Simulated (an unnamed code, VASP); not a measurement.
The cost of calculations on GaSeCl

The system is a crystal of composition GaSeCl. A relaxation of cell and atoms at the r²SCAN+rVV10 level (6 atoms, 6×6×4 k mesh) took 41 min in VASP, with 1 MPI rank on an Intel Xeon.

Starting cell: 6 atoms, space group P6_3/mmc, edges of 4.637, 4.637 and 6.983 Å, angles of 90°, 90° and 120°, 21.68 Å³ per atom. Relaxation of cell and atoms, computed with VASP 6.6.1. Settings: plane waves to 550 eV with PAW (Cl, Ga_d, Se); a 6×6×4 k mesh; no spin polarisation. r²SCAN+rVV10 took 41 min with 1 MPI rank on an Intel Xeon. Result: relaxed volume 22.71 Å³/atom, no gap.

The time of r²SCAN+rVV10 includes a first relaxation with PBE, which took 7.1 min.

Starting cell: 6 atoms, space group P6_3/mmc, edges of 4.304, 4.304 and 9.970 Å, angles of 90°, 90° and 120°, 26.66 Å³ per atom. Relaxation of cell and atoms, run with the unnamed code. Settings: plane waves to 420 eV with PAW; a 6×6×2 k mesh; no spin polarisation; PBEsol. Result: relaxed volume 21.68 Å³/atom, no gap.

Each step of the r²SCAN+rVV10 run was launched with:
    mpirun -np 1 vasp_std > vasp.out

Each time is the wall time of a single run on a shared host, where other jobs can slow it. The results hold for the settings shown, and need not be converged.
